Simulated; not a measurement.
# The cost of calculations on CaSiPH5

CaSiPH5 has 8 atoms, and is taken here as neutral and with spin multiplicity 1. A run at the CCSD(T)/def2-TZVP level (140 basis functions) needed 76 s, on 1 thread of an AMD EPYC (Zen 3).

Neighbour distances include: Ca–P 2.83 Å, Ca–Si 3.12 Å, Si–P 2.21 Å, Ca–H 2.01 to 2.40 Å. Single points, run with an electronic-structure code. Hardware for each run: 1 thread of an AMD EPYC (Zen 3).

| Method | Basis | Energy (hartree) | Correlation energy (hartree) | HOMO–LUMO gap (eV) | Dipole (D) | Wall time | Notes |
| --- | --- | --- | --- | --- | --- | --- | --- |
| PBE0 | def2-TZVPD (167 functions) | −1311.01655 | – | 4.34 | 2.28 | 27 s | also forces |
| CCSD(T) | def2-TZVP (140 functions) | −1309.92214 | −0.56762 | – | – | 76 s | 15 frozen orbitals |

No ratio is drawn from the two times, since the runs differ in settings.

The CCSD(T)/def2-TZVP run was launched with `dft run input.yaml --threads 1 --pin off --max-ram 2610MiB --events-out events.jsonl --progress --plain --runs-dir runs`.

Each time is the wall time of a single run on a host shared with other jobs, which makes it rough. The program was a development build of December 2026, and later builds may differ in speed. Unless noted, its times include a search for a lower state from other starts. Results belong to these settings; their convergence is not shown here.
